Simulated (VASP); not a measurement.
# Timings for Bi: PBEsol and r²SCAN

The system is a crystal of composition Bi. A run at the r²SCAN level (4 atoms, 4×4×4 k mesh) took 11 min in VASP, with 1 MPI rank on a virtual AMD Turin.

Cell: 4 atoms, space group Cmce, edges of 5.456, 5.456 and 5.552 Å, angles of 90°, 90° and 118.9°, 36.17 Å³ per atom. Single points with forces and stress, run with VASP 6.6.1. Settings: a 4×4×4 k mesh; no spin polarisation.
- PBEsol (plane waves to 500 eV with PAW (Bi_d)): 1.9 min with 1 MPI rank on an Intel Xeon (Emerald Rapids); no gap, pressure 0.4 GPa, largest force 0.404 eV/Å
- r²SCAN (plane waves to 550 eV with PAW (Bi_d); also fields on a grid): 11 min with 1 MPI rank on a virtual AMD Turin; no gap, pressure 2.0 GPa, largest force 0.392 eV/Å

No cost ratio is given, since the runs differ in hardware and settings. The time of r²SCAN includes a first step with PBE, which took 2.4 min. A busy host probably lengthened the run of r²SCAN.

Each step of the r²SCAN run was launched with `mpirun -np 1 vasp_std > vasp.out`.

Each time is the wall time of a single run on a host shared with other jobs, which makes it rough. Results belong to these settings; their convergence is not shown here.
